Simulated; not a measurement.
# C12H8O at 11 levels of theory: results, times and hardware

C12H8O (SMILES c1ccc2c(c1)oc1ccccc12) has 21 atoms, and is taken here as neutral and with spin multiplicity 1. A run at the CCSD(T)/def2-TZVPP level (515 basis functions) took 2.2 min, on one NVIDIA H100 GPU and 4 threads of an AMD EPYC 7R13 (Zen 3).

Neighbour distances: C–O 1.36 Å, C–C 1.38 to 1.44 Å, C–H 1.08 Å. Single points, computed with an electronic-structure code. Hardware for each run: one NVIDIA H100 GPU and 4 threads of an AMD EPYC 7R13 (Zen 3).

| Method | Basis | Energy (hartree) | Correlation energy (hartree) | HOMO–LUMO gap (eV) | Dipole (D) | Wall time | Notes |
| --- | --- | --- | --- | --- | --- | --- | --- |
| BLYP-D4 | def2-TZVPP (515 functions) | −537.38348 | – | 3.70 | – | 5.5 s |  |
| revPBE-D4 | def2-TZVPP (515 functions) | −537.46268 | – | 3.73 | – | 5.5 s |  |
| B97M-V | def2-TZVPP (515 functions) | −537.54489 | – | 4.01 | – | 7.5 s |  |
| r²SCAN-D4 | def2-TZVPP (515 functions) | −537.23672 | – | 3.98 | 0.55 | 6.0 s | also forces |
| HSE06-D4 | def2-TZVPP (515 functions) | −536.89183 | – | 4.62 | – | 6.0 s |  |
| PBE0-D4 | def2-TZVPP (515 functions) | −536.92205 | – | 5.36 | – | 4.5 s |  |
| r²SCAN0-D4 | def2-TZVPP (515 functions) | −537.17302 | – | 5.52 | – | 8.0 s |  |
| B2PLYP | def2-TZVPP (515 functions) | −537.07484 | – | – | – | 7.0 s | 13 frozen orbitals |
| MP2 | def2-QZVPP (981 functions) | −536.39022 | −2.22611 | – | – | 10 s | 13 frozen orbitals |
| RPA@PBE | def2-TZVPP (515 functions) | −537.26626 | −3.23769 | – | – | 6.5 s | 13 frozen orbitals |
| CCSD(T) | def2-TZVPP (515 functions) | −536.36825 | −2.22569 | – | – | 2.2 min | 13 frozen orbitals |

No ratio to BLYP-D4/def2-TZVPP is drawn for the higher levels, because of different settings or a GPU on a shared host.

The CCSD(T)/def2-TZVPP run was launched with `dft run in.yaml --threads 4 --pin off --events-out ev --progress --plain --max-ram 66560MiB --backend cuda --devices 0, --max-vram 37GiB`.

Each time is the wall time of a single run on a host shared with other jobs, which makes it rough. Other jobs may have used the GPU too. The program was a development build of December 2026, and later builds may differ in speed. Unless noted, its times include a search for a lower state from other starts. Results belong to these settings; their convergence is not shown here.
